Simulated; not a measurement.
C5H7NO3: results and run times by method

C5H7NO3 (SMILES N=C(O)C1C=C(O)CO1) has 16 atoms, and is taken here as neutral and with spin multiplicity 1. A run at the r²SCAN-D4/def2-SVP level (161 basis functions) finished in 2.9 s, on 2 threads of an Intel Xeon Platinum 8488C (Sapphire Rapids). Every run below took under ten seconds.

Neighbour distances include: C–O 1.35 to 1.42 Å, C–N 1.25 Å, C–C 1.33 to 1.52 Å, O–H 0.96 to 0.97 Å. Single points, run with an electronic-structure code. Each run used 2 threads of an Intel Xeon Platinum 8488C (Sapphire Rapids).

Method     Basis                     Energy (hartree)  HOMO–LUMO gap (eV)  Wall time  Notes
r²SCAN-D4  def2-SVP (161 functions)  −474.51498        5.14                2.9 s      no search from other starts
HF         STO-3G (52 functions)     −466.29784        –                   0.48 s

No cost ratio is given, since the runs differ in settings.

The r²SCAN-D4/def2-SVP run was launched with:
    dft run input.yaml --threads 2 --pin off --max-ram 5220MiB --events-out events.jsonl --progress --plain --runs-dir runs

Each time is the wall time of a single run on a host shared with other jobs, which makes it rough. The program was a development build of December 2026, and later builds may differ in speed. Unless noted, its times include a search for a lower state from other starts. The results hold for the settings shown, and need not be converged.
